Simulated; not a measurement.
# What PBE and PBE0 cost for C4H9F3OTi

C4H9F3OTi has 18 atoms, and is taken here as neutral and with spin multiplicity 3, which need not be its ground state. A run at the PBE0-D4/def2-TZVP level (347 basis functions) needed 67 s, on 4 threads of an Arm Neoverse V1.

Neighbour distances include: Ti–F 1.75 Å, Ti–O 1.75 Å, C–O 1.44 Å, C–C 1.53 Å. Single points, computed with an electronic-structure code. Settings: def2-TZVP (347 functions); unrestricted; no search from other starts. Hardware for each run: 4 threads of an Arm Neoverse V1.
- PBE-D4 (started from an earlier run): 38 s; energy −1381.61524 hartree
- r²SCAN-D4 (started from an earlier run): 78 s; energy −1382.12332 hartree
- PBE0-D4: 67 s; energy −1381.64275 hartree

No ratio to PBE-D4 is drawn for r²SCAN-D4 or PBE0-D4, because of different settings or a start from an earlier run.

The PBE0-D4 run was launched with `dft run in.yaml --threads 4 --pin off --events-out ev --progress --plain --max-ram 4787MiB`.

Each time is the wall time of a single run on a shared host, where other jobs can slow it. The times of the program are those of a development build of December 2026. Results belong to these settings; their convergence is not shown here.
